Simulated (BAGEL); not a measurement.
SiPNH6O: results and run times by method

SiPNH6O (SMILES N[SiH](O)P) has 10 atoms, and is taken here as neutral and with spin multiplicity 1. A run at the B3LYP/def2-SVP level (94 basis functions) finished in 9.6 s in BAGEL, on 1 thread of an Arm Neoverse V2.

Neighbour distances include: Si–P 2.25 Å, Si–O 1.63 Å, Si–N 1.72 Å, P–H 1.38 Å. Single points, computed with BAGEL 1.2.2. Settings: def2-SVP (94 functions); density fitting with qzvpp-jkfit. Each run used 1 thread of an Arm Neoverse V2.

Method  Energy (hartree)  HOMO–LUMO gap (eV)  Dipole (D)  Wall time
HF      −762.24740        14.16               0.55        1.7 s
B3LYP   −764.23315        7.61                0.52        9.6 s
PBE0    −763.79876        8.07                0.49        9.6 s

No ratio to HF is drawn for B3LYP or PBE0, because of a very short run.

The B3LYP run was launched with:
    BAGEL_NUM_THREADS=1 BAGEL calc.json > calc.out

Each time is the wall time of a single run on a host shared with other jobs, which makes it rough. The results hold for the settings shown, and need not be converged.
